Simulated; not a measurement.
# How long does PBE0-DH take for C2H2ClFSn?

C2H2ClFSn has 7 atoms, and is taken here with a charge of −1 and with spin multiplicity 2. A run at the PBE0-DH/def2-TZVPD level (234 basis functions) took 95 s, on 4 threads of an Intel Xeon Platinum 8259CL (Cascade Lake). Every run below took under five minutes.

Neighbour distances include: Sn–Cl 2.30 Å, Sn–F 1.91 Å, Sn–C 2.06 Å, C–C 1.20 Å. Single points, computed with an electronic-structure code. Settings: core potential. Each run used 4 threads of an Intel Xeon Platinum 8259CL (Cascade Lake).
- B97M-V (def2-TZVP, 192 functions; restricted open-shell): 3.5 min; energy −851.68057 hartree
- PBE0-DH (def2-TZVPD, 234 functions; 12 frozen orbitals; unrestricted; also forces): 95 s; energy −851.41346 hartree

No cost ratio is given, since the runs differ in settings.

The PBE0-DH/def2-TZVPD run was launched with `dft run in.yaml --threads 4 --pin off --events-out ev --progress --plain --max-ram 10444MiB`.

Times are wall-clock times, each measured once on a host shared with other jobs, which makes it rough. The times of the program are those of a development build of December 2026. Unless noted, its times include a search for a lower state from other starts. The results hold for the settings shown, and need not be converged.
